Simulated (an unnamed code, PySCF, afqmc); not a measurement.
Si2 at 14 levels of theory: results, times and hardware

Si2 has 2 atoms, and is taken here with a charge of −1 and with spin multiplicity 2. A run at the CCSDT(Q)/aug-cc-pVDZ level (54 basis functions) took 55 s in the unnamed code, on 1 thread of an Arm Neoverse V2.

Neighbour distances: Si–Si 2.40 Å. Single points, run with the unnamed code.

Method    Basis                        Energy (hartree)  Correlation energy (hartree)  Wall time  Hardware                                            Notes
PBE       aug-cc-pVDZ (54 functions)   −578.63646        –                             5.5 s      1 thread, Arm Neoverse V2                           unrestricted
revPBE    aug-cc-pVDZ (54 functions)   −578.81514        –                             6.0 s      1 thread, Arm Neoverse V2                           unrestricted
r²SCAN    aug-cc-pVDZ (54 functions)   −578.86872        –                             19 s       1 thread, Arm Neoverse V2                           unrestricted
HF        aug-cc-pVDZ (54 functions)   −577.79698        –                             4.6 s      1 thread, Arm Neoverse V2                           unrestricted
B3LYP     aug-cc-pVDZ (54 functions)   −578.96209        –                             6.5 s      1 thread, Arm Neoverse V2                           unrestricted
PBE0      aug-cc-pVDZ (54 functions)   −578.68046        –                             3.3 s      1 thread, Arm Neoverse V2                           unrestricted
ωB97M-V   aug-cc-pVDZ (54 functions)   −578.88413        –                             21 s       1 thread, Arm Neoverse V2                           unrestricted
B2PLYP    aug-cc-pVDZ (54 functions)   −578.67322        –                             11 s       1 thread, Arm Neoverse V2                           10 frozen orbitals; unrestricted
RPA@PBE   aug-cc-pVDZ (54 functions)   −578.09724        −0.32791                      7.0 s      1 thread, Arm Neoverse V2                           10 frozen orbitals; unrestricted
CCSD(T)   aug-cc-pVDZ (54 functions)   −578.00126        −0.20428                      33 s       1 thread, Arm Neoverse V2                           10 frozen orbitals; unrestricted
CCSD(T)   aug-cc-pVTZ (100 functions)  −578.05080        −0.25488                      11 s       1 × NVIDIA H100 + 2 threads, AMD EPYC 7R13 (Zen 3)  10 frozen orbitals; restricted open-shell; also forces
CCSDT(Q)  aug-cc-pVDZ (54 functions)   −578.00667        −0.22340                      55 s       1 thread, Arm Neoverse V2                           10 frozen orbitals; restricted open-shell

No ratio to PBE/aug-cc-pVDZ is drawn for the higher levels, because of different hardware or settings or searches for a lower state. The highest filled level lies above zero in at least one run, where the extra charge is then held only by the finite basis. ⟨S²⟩ of the unrestricted determinant reaches 1.41, against 0.75 for a pure spin state. The T1 diagnostic reaches 0.097, so coupled cluster is less dependable here than usual.

Another geometry was used too. Neighbour distances: Si–Si 2.17 Å. Single points, run with the unnamed code.

Method          Basis                        Energy (hartree)  Correlation energy (hartree)  Wall time  Hardware                                            Notes
PBE             aug-cc-pVTZ (100 functions)  −578.65929        –                             13 s       1 × NVIDIA H100 + 2 threads, AMD EPYC 7R13 (Zen 3)  unrestricted
MP2             aug-cc-pVDZ (54 functions)   −577.96980        −0.17299                      2.8 s      1 thread, Arm Neoverse V1                           10 frozen orbitals; restricted open-shell; density fitting; also forces
SC-NEVPT2(3,6)  6-31G* (38 functions)        −578.99240        –                             6.0 s      1 thread, Arm Neoverse V1                           frozen core; restricted open-shell; scalar-relativistic

No ratio to PBE/aug-cc-pVTZ is drawn for MP2/aug-cc-pVDZ or SC-NEVPT2(3,6)/6-31G*, since the runs differ in hardware and settings. The highest filled level lies above zero in at least one run, where the extra charge is then held only by the finite basis.

Neighbour distances: Si–Si 2.17 Å. Single points, run with PySCF 2.14.0. Settings: aug-cc-pVTZ (100 functions); unrestricted. Hardware for each run: 1 thread of an Arm Neoverse V2.

Method   Energy (hartree)  Correlation energy (hartree)  Notes
PBE      −578.65886        –
r²SCAN   −578.89283        –
B3LYP    −578.98207        –
B2PLYP   −578.70908        –                             10 frozen orbitals
CCSD(T)  −578.05857        −0.26224                      10 frozen orbitals

The highest filled level lies above zero in at least one run, where the extra charge is then held only by the finite basis.

Another geometry was used too. Neighbour distances: Si–Si 1.74 Å. The geometry need not be a minimum. Single point, computed with afqmc (an in-house AFQMC program). Settings: aug-cc-pVDZ (54 functions); unrestricted; 9 correlated electrons; integrals made beforehand. AFQMC/HF (phaseless, with the HF trial state; statistical error 2.38 millihartree) result: energy −577.90315 hartree.

The CCSDT(Q)/aug-cc-pVDZ run was launched with:
    dft run in.yaml --threads 1 --pin off --events-out ev --progress --plain --max-ram 2393MiB

Each time is the wall time of a single run on a shared host, where other jobs can slow it. Other jobs may have used the GPU too. The unnamed code was a development build of December 2026, and later builds may differ in speed. Unless noted, its times include a search for a lower state from other starts. Results belong to these settings; their convergence is not shown here.
